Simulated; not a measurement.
What LDA and CCSD(T) cost for C2H5NSn

C2H5NSn (SMILES C#C[NH][SnH3]) has 9 atoms, and is taken here as neutral and with spin multiplicity 1. A run at the CCSD(T)/def2-TZVPP level (213 basis functions) finished in 2.7 min, on 2 threads of an Arm Neoverse V1. Every run below took under five minutes.

Neighbour distances include: Sn–N 2.05 Å, C–N 1.33 Å, C–C 1.21 Å, Sn–H 1.70 Å. Single points, run with an electronic-structure code. Settings: core potential. Each run used 2 threads of an Arm Neoverse V1.

Method     Basis                       Energy (hartree)  Correlation energy (hartree)  HOMO–LUMO gap (eV)  Dipole (D)  Wall time  Notes
LDA        def2-TZVPP (213 functions)  −346.69714        –                             3.58                –           1.6 s
BLYP-D4    def2-TZVPP (213 functions)  −348.13529        –                             3.55                –           2.7 s
B97M-V     def2-TZVPP (213 functions)  −348.22378        –                             4.00                –           12 s
r²SCAN-D4  def2-TZVPP (213 functions)  −348.22619        –                             4.20                2.35        6.5 s      also forces
HSE06-D4   def2-TZVPP (213 functions)  −348.06221        –                             4.82                –           4.1 s
LC-ωPBE    def2-TZVPP (213 functions)  −348.16718        –                             10.20               –           3.4 s
PBE0-D4    def2-TZVPP (213 functions)  −348.07190        –                             5.58                –           3.7 s
B2PLYP     def2-TZVPP (213 functions)  −347.90245        –                             –                   –           7.5 s      7 frozen orbitals
MP2        def2-QZVPP (403 functions)  −347.50451        −1.09058                      –                   –           23 s       7 frozen orbitals
RPA@PBE    def2-TZVPP (213 functions)  −347.66277        −1.30893                      –                   –           8.0 s      7 frozen orbitals
CCSD(T)    def2-TZVPP (213 functions)  −347.30418        −0.89822                      –                   –           2.7 min    7 frozen orbitals

With matching settings and hardware, B2PLYP/def2-TZVPP took about 4.8 times as long as LDA/def2-TZVPP, RPA@PBE/def2-TZVPP about 5.2 times and CCSD(T)/def2-TZVPP about 110 times. No ratio to LDA/def2-TZVPP is drawn for r²SCAN-D4/def2-TZVPP or MP2/def2-QZVPP, since the runs differ in settings.

The CCSD(T)/def2-TZVPP run was launched with:
    dft run in.yaml --threads 2 --pin off --events-out ev --progress --plain --max-ram 4352MiB

Times are wall-clock times, each measured once on a shared host, where other jobs can slow it. The program was a development build of December 2026, and later builds may differ in speed. Unless noted, its times include a search for a lower state from other starts. The results hold for the settings shown, and need not be converged.
